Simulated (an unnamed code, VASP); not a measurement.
# The cost of calculations on Sc3Al7

The system is a slab of composition Sc3Al7. A relaxation of the atoms at the r²SCAN level (10 atoms, 9×9×1 k mesh) needed 3.6 min in the unnamed code, on 1 thread of an Intel Xeon at 2.7 GHz.

Cell: 10 atoms, edges of 4.105, 4.105 and 23.211 Å, angles of 90°. Single point with forces and stress, run with VASP 6.6.1. Settings: plane waves to 520 eV with PAW (Al, Sc_sv); a 9×9×1 k mesh; no spin polarisation; PBE. Result: no gap, largest force 0.010 eV/Å.

Another structure of this composition, at the start: 10 atoms, edges of 4.086, 4.086 and 23.171 Å, angles of 90°. Relaxation of the atoms, run with the unnamed code. Settings: plane waves to 500 eV with PAW; a 9×9×1 k mesh; no spin polarisation. r²SCAN took 3.6 min on 1 thread of an Intel Xeon at 2.7 GHz. Result: no gap.

The r²SCAN run was launched with `dft run input.yaml --threads 1 --pin off --max-ram 2560MiB --backend cpu --events-out ev --progress --plain --runs-dir out`.

Each time is the wall time of a single run on a shared host, where other jobs can slow it. The times of the unnamed code are those of a development build of December 2026. The results hold for the settings shown, and need not be converged.
